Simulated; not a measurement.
# The cost of calculations on Si16H2O32

The system is a supercell of composition Si16H2O32. A run at the r²SCAN level (50 atoms, 1×1×2 k mesh) finished in 4.9 s, on 8 threads of an Intel Xeon Platinum 8375C (Ice Lake). Every run below took under ten seconds.

Cell: 50 atoms, edges of 9.964, 9.964 and 6.963 Å, angles of 90°, 13.83 Å³ per atom. Single points, computed with an electronic-structure code. Settings: a 1×1×2 k mesh; no spin polarisation. Each one ran with 8 threads of an Intel Xeon Platinum 8375C (Ice Lake).
- PBE-D3(BJ) (plane waves to 420 eV with PAW): 3.1 s; gap 5.76 eV
- r²SCAN (plane waves to 500 eV with PAW): 4.9 s; gap 6.40 eV

No cost ratio is given, since the runs differ in settings.

The r²SCAN run was launched with `dft run input.yaml --threads 8 --pin off --max-ram 32768MiB --backend cpu --events-out ev --progress --plain --runs-dir out`.

Times are wall-clock times, each measured once on a host shared with other jobs, which makes it rough. The program was a development build of December 2026, and later builds may differ in speed. Gaps lie between the cell's highest filled and lowest empty level on the k mesh. Results belong to these settings; their convergence is not shown here.
